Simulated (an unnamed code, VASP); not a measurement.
# How long does r²SCAN take for Sn2O?

The system is a crystal of composition Sn2O. A run at the r²SCAN level (6 atoms, 6×6×10 k mesh) needed 11 min in VASP, with 1 MPI rank on an Intel Xeon 6975P-C (Granite Rapids).

Starting cell: 6 atoms, space group P4_2/mnm, edges of 5.875, 5.875 and 3.602 Å, angles of 90°, 20.72 Å³ per atom. Relaxation of cell and atoms, run with the unnamed code. Settings: plane waves to 420 eV with PAW; a 3×3×5 k mesh; no spin polarisation; PBE. Result: relaxed volume 21.29 Å³/atom, no gap.

Another cell: 6 atoms, space group P4_2/mnm, edges of 6.527, 6.527 and 3.049 Å, angles of 90°, 21.65 Å³ per atom. Single point with forces and stress, run with VASP 6.6.1. Settings: plane waves to 520 eV with PAW (O, Sn_d); a 6×6×10 k mesh; no spin polarisation. r²SCAN took 11 min with 1 MPI rank on an Intel Xeon 6975P-C (Granite Rapids). Result: no gap, pressure 0.2 GPa, largest force 0.062 eV/Å.

The time of r²SCAN includes a first step with PBE, which took 2.8 min. A busy host probably lengthened the run of r²SCAN.

Each step of the r²SCAN run was launched with `mpirun -np 1 vasp_std > vasp.out`.

Times are wall-clock times, each measured once on a host shared with other jobs, which makes it rough. The unnamed code was a development build of December 2026. The results hold for the settings shown, and need not be converged.
